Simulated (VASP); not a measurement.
# How long does r²SCAN take for Ta2Nb3B?

The system is a crystal of composition Ta2Nb3B. A run at the r²SCAN level (6 atoms, 10×10×4 k mesh) needed 13 min in VASP, with 1 MPI rank on an Intel Xeon.

Cell: 6 atoms, space group P4mm, edges of 3.243, 3.243 and 9.184 Å, angles of 90°, 16.10 Å³ per atom. Single points with forces and stress, computed with VASP 6.6.1. Settings: a 10×10×4 k mesh; no spin polarisation. Each one ran with 1 MPI rank on an Intel Xeon.

| Method | Basis | Gap (eV) | Pressure (GPa) | Largest force (eV/Å) | Wall time | Notes |
| --- | --- | --- | --- | --- | --- | --- |
| PBE | PAW (B, Nb_sv, Ta_pv), 500 eV | none | −0.2 | 0.030 | 3.2 min | also fields on a grid |
| r²SCAN | PAW (B, Nb_sv, Ta_pv), 550 eV | none | −1.8 | 0.091 | 13 min |  |

No cost ratio is given, since the runs differ in settings. The time of r²SCAN includes a first step with PBE, which took 3.8 min.

Each step of the r²SCAN run was launched with `mpirun -np 1 vasp_std > vasp.out`.

Times are wall-clock times, each measured once on a shared host, where other jobs can slow it. Results belong to these settings; their convergence is not shown here.
